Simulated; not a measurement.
Timings for Ge3SiH10: r²SCAN, CCSD(T) and more

Ge3SiH10 (SMILES [SiH3][GeH]([GeH3])[GeH3]) has 14 atoms, and is taken here as neutral and with spin multiplicity 1. A run at the CCSD(T)/def2-SVP level (164 basis functions) took 4.2 min, on 2 threads of an AMD EPYC (Zen 3).

Neighbour distances: Ge–Ge 2.42 Å, Ge–Si 2.38 Å, Ge–H 1.54 Å, Si–H 1.49 Å. Single points, computed with an electronic-structure code. Hardware for each run: 2 threads of an AMD EPYC (Zen 3).

Method   Basis                       Energy (hartree)  Correlation energy (hartree)  Wall time  Notes
MP2      def2-TZVPP (326 functions)  −6521.80031       −0.92451                      68 s       32 frozen orbitals
CCSD(T)  def2-SVP (164 functions)    −6520.86580       −0.88651                      4.2 min    32 frozen orbitals

No ratio is drawn from the two times, since the runs differ in settings.

Another geometry was used too. Neighbour distances: Ge–Ge 2.40 Å, Ge–Si 2.36 Å, Ge–H 1.50 to 1.53 Å, Si–H 1.46 Å. Single point, computed with an electronic-structure code. Settings: def2-SVP (164 functions); no search from other starts. r²SCAN-D4 took 13 s on 2 threads of an AMD EPYC (Zen 3). Result: energy −6525.59625 hartree, HOMO–LUMO gap 6.35 eV.

The CCSD(T)/def2-SVP run was launched with:
    dft run input.yaml --threads 2 --pin off --max-ram 5220MiB --events-out events.jsonl --progress --plain --runs-dir runs

Each time is the wall time of a single run on a host shared with other jobs, which makes it rough. The program was a development build of December 2026, and later builds may differ in speed. Unless noted, its times include a search for a lower state from other starts. The results hold for the settings shown, and need not be converged.
